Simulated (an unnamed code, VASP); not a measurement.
# Cs3Bi: PBEsol and r²SCAN

The system is a crystal of composition Cs3Bi. A relaxation of cell and atoms at the r²SCAN+rVV10 level (8 atoms, 4×4×4 k mesh) needed 65 s in the unnamed code, on 2 threads of an AMD EPYC 7R13 (Zen 3).

Starting cell: 8 atoms, space group Pm-3n, edges of 7.338 Å, angles of 90°, 49.39 Å³ per atom. Relaxation of cell and atoms, computed with the unnamed code. Settings: plane waves to 500 eV with PAW; a 4×4×4 k mesh; no spin polarisation. r²SCAN+rVV10 took 65 s on 2 threads of an AMD EPYC 7R13 (Zen 3). Result: relaxed volume 50.10 Å³/atom, gap 0.88 eV.

The cell is the same as at the start above. Single point, run with VASP 6.6.1. Settings: plane waves to 500 eV with PAW (Bi_d, Cs_sv); a 4×4×4 k mesh; no spin polarisation; PBEsol with 1 MPI rank on an Intel Xeon. Result: gap 0.43 eV, pressure 0.1 GPa.

The r²SCAN+rVV10 run was launched with `dft run input.yaml --threads 2 --pin off --max-ram 20275MiB --backend cpu --events-out ev --progress --plain --runs-dir out`.

Times are wall-clock times, each measured once on a shared host, where other jobs can slow it. The unnamed code was a development build of December 2026, and later builds may differ in speed. Gaps are read on the k mesh, which can miss the band edges. Results belong to these settings; their convergence is not shown here.
